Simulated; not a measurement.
# InN4H8 at 3 levels of theory: results, times and hardware

InN4H8 has 13 atoms, and is taken here with a charge of −1 and with spin multiplicity 3, which need not be its ground state. A run at the PBE0-D4/def2-TZVPD level (276 basis functions) finished in 35 s, on 4 threads of an Arm Neoverse V2. Every run below took under a minute.

Neighbour distances: In–N 2.15 Å, N–H 1.02 Å. Single points, computed with an electronic-structure code. Settings: def2-TZVPD (276 functions); unrestricted; no search from other starts; core potential. Each run used 4 threads of an Arm Neoverse V2.

| Method | Energy (hartree) | Wall time | Notes |
| --- | --- | --- | --- |
| PBE-D4 | −413.75330 | 9.0 s | started from an earlier run |
| r²SCAN-D4 | −413.94755 | 34 s | started from an earlier run |
| PBE0-D4 | −413.73369 | 35 s |  |

No ratio to PBE-D4 is drawn for r²SCAN-D4 or PBE0-D4, because of different settings or a start from an earlier run. The highest filled level lies above zero in at least one run, where the extra charge is then held only by the finite basis.

The PBE0-D4 run was launched with `dft run in.yaml --threads 4 --pin off --events-out ev --progress --plain --max-ram 4787MiB`.

Times are wall-clock times, each measured once on a shared host, where other jobs can slow it. The program was a development build of December 2026, and later builds may differ in speed. The results hold for the settings shown, and need not be converged.
